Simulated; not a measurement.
# LiH2S at 10 levels of theory: results, times and hardware

LiH2S has 4 atoms, and is taken here with a charge of +1 and with spin multiplicity 1. A run at the CCSD(T)/def2-QZVPPD level (180 basis functions) needed 6.5 s, on 2 threads of an Intel Xeon 6975P-C (Granite Rapids). Every run below took under ten seconds.

Neighbour distances: Li–S 2.40 Å, S–H 1.35 Å. Single points, run with an electronic-structure code. Hardware for each run: 2 threads of an Intel Xeon 6975P-C (Granite Rapids).

| Method | Basis | Energy (hartree) | Correlation energy (hartree) | Wall time | Notes |
| --- | --- | --- | --- | --- | --- |
| BLYP-D4 | def2-TZVPPD (107 functions) | −406.72055 | – | 0.45 s |  |
| PBE-D4 | def2-TZVPPD (107 functions) | −406.52569 | – | 0.40 s |  |
| B97M-V | def2-TZVPPD (107 functions) | −406.64982 | – | 1.3 s |  |
| r²SCAN-D4 | def2-TZVPPD (107 functions) | −406.69254 | – | 0.75 s |  |
| HF | STO-3G (16 functions) | −401.54869 | – | 0.05 s |  |
| B3LYP-D4 | def2-TZVPPD (107 functions) | −406.75412 | – | 0.50 s |  |
| HSE06-D4 | def2-TZVPPD (107 functions) | −406.55683 | – | 0.50 s |  |
| ωB97M-V | def2-TZVPPD (107 functions) | −406.68817 | – | 1.4 s |  |
| B2PLYP | def2-TZVPPD (107 functions) | −406.59144 | – | 0.75 s | 5 frozen orbitals |
| CCSD(T) | def2-TZVPPD (107 functions) | −406.23966 | −0.25846 | 1.2 s | 5 frozen orbitals |
| CCSD(T) | def2-QZVPPD (180 functions) | −406.26585 | −0.27307 | 6.5 s | 5 frozen orbitals |

At the same numerical settings on the same kind of machine, ωB97M-V/def2-TZVPPD took about 1.1 times as long as B97M-V/def2-TZVPPD, and CCSD(T)/def2-TZVPPD about as long. No ratio to B97M-V/def2-TZVPPD is drawn for the other higher levels, because of different settings or a very short run.

The CCSD(T)/def2-QZVPPD run was launched with `dft run in.yaml --threads 2 --pin off --events-out ev --progress --plain --max-ram 5222MiB`.

Times are wall-clock times, each measured once on a host shared with other jobs, which makes it rough. The times of the program are those of a development build of December 2026. Unless noted, its times include a search for a lower state from other starts. Results belong to these settings; their convergence is not shown here.
